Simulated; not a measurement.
# How long does PBE0 take for C6H20O2Si3?

C6H20O2Si3 (SMILES C[SiH](C)O[SiH](C)O[Si](C)(C)C) has 31 atoms, and is taken here as neutral and with spin multiplicity 3, which need not be its ground state. A run at the PBE0-D4/def2-SVP level (266 basis functions) took 50 s, on 4 threads of an Arm Neoverse V1.

Neighbour distances: Si–O 1.65 to 1.68 Å, Si–C 1.86 to 1.88 Å, Si–H 1.49 to 1.50 Å, C–H 1.10 Å. Single points, run with an electronic-structure code. Settings: def2-SVP (266 functions); unrestricted; no search from other starts. Hardware for each run: 4 threads of an Arm Neoverse V1.
- PBE-D4 (started from an earlier run): 25 s; energy −1258.09908 hartree
- PBE0-D4: 50 s; energy −1258.21549 hartree

No ratio is drawn from the two times, since the runs differ in settings.

The PBE0-D4 run was launched with `dft run in.yaml --threads 4 --pin off --events-out ev --progress --plain --max-ram 6963MiB`.

Each time is the wall time of a single run on a host shared with other jobs, which makes it rough. The times of the program are those of a development build of December 2026. Results belong to these settings; their convergence is not shown here.
